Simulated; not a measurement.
# What PBE and CCSD(T) cost for AlAs2

AlAs2 has 3 atoms, and is taken here with a charge of −1 and with spin multiplicity 3, which need not be its ground state. A run at the CCSD(T)/def2-TZVPPD level (156 basis functions) needed 45 s, on 4 threads of an Arm Neoverse V1, building on an earlier run. Every run below took under a minute.

Neighbour distances: As–As 2.33 Å, Al–As 2.59 Å. Single points, computed with an electronic-structure code. Settings: unrestricted; no search from other starts; started from an earlier run. Hardware for each run: 4 threads of an Arm Neoverse V1.

| Method | Basis | Energy (hartree) | Correlation energy (hartree) | Wall time | Notes |
| --- | --- | --- | --- | --- | --- |
| BLYP-D4 | def2-TZVPD (151 functions) | −4714.36366 | – | 3.0 s |  |
| PBE-D4 | def2-TZVPD (151 functions) | −4713.45510 | – | 2.8 s |  |
| r²SCAN-D4 | def2-TZVPD (151 functions) | −4714.20620 | – | 8.0 s |  |
| HF | def2-TZVPD (151 functions) | −4710.37236 | – | 4.2 s |  |
| CAM-B3LYP-D4 | def2-TZVPD (151 functions) | −4714.48825 | – | 11 s |  |
| HSE06-D4 | def2-TZVPD (151 functions) | −4713.59637 | – | 4.3 s |  |
| PBE0-D4 | def2-TZVPD (151 functions) | −4713.59792 | – | 4.7 s |  |
| MP2 | def2-TZVPD (151 functions) | −4710.94269 | −0.57033 | 9.0 s | 23 frozen orbitals |
| RPA@PBE | def2-TZVPD (151 functions) | −4711.19765 | −0.87867 | 3.7 s | 23 frozen orbitals |
| CCSD(T) | def2-TZVPPD (156 functions) | −4710.98157 | −0.60906 | 45 s | 23 frozen orbitals |

No ratio to PBE-D4/def2-TZVPD is drawn for the higher levels, because of different settings or a start from an earlier run. The highest filled level lies above zero in at least one run, where the extra charge is then held only by the finite basis.

The CCSD(T)/def2-TZVPPD run was launched with `dft run in.yaml --threads 4 --pin off --events-out ev --progress --plain --max-ram 3916MiB`.

Times are wall-clock times, each measured once on a host shared with other jobs, which makes it rough. The times of the program are those of a development build of December 2026. The results hold for the settings shown, and need not be converged.
